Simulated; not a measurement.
# How long does r²SCAN take for GdH2?

The system is a crystal of composition GdH2. A relaxation of cell and atoms at the r²SCAN level (3 atoms, 16×16×16 k mesh) finished in 2.0 min, on 1 thread of an Arm Neoverse V1. Every run below took under five minutes.

Starting cell: 3 atoms, space group Fm-3m, edges of 3.739 Å, angles of 60°, 12.32 Å³ per atom. Relaxations of cell and atoms, run with an electronic-structure code. Further output: populations. Settings: a 16×16×16 k mesh; spin-polarised.

| Method | Basis | Relaxed volume (Å³/atom) | Gap (eV) | Net moment (μB) | Wall time | Hardware |
| --- | --- | --- | --- | --- | --- | --- |
| PBE | PAW, 420 eV | 12.41 | none | 7.09 | 49 s | 1 thread, Arm Neoverse V2 |
| r²SCAN | PAW, 500 eV | 12.31 | none | 7.27 | 2.0 min | 1 thread, Arm Neoverse V1 |

No cost ratio is given, since the runs differ in hardware and settings.

The r²SCAN run was launched with `dft run input.yaml --threads 1 --pin off --max-ram 2560MiB --backend cpu --events-out ev --progress --plain --runs-dir out`.

Each time is the wall time of a single run on a host shared with other jobs, which makes it rough. The program was a development build of December 2026, and later builds may differ in speed. With spin, its times can include a search for a lower state. Some runs may not have reached the lowest state. Results belong to these settings; their convergence is not shown here.
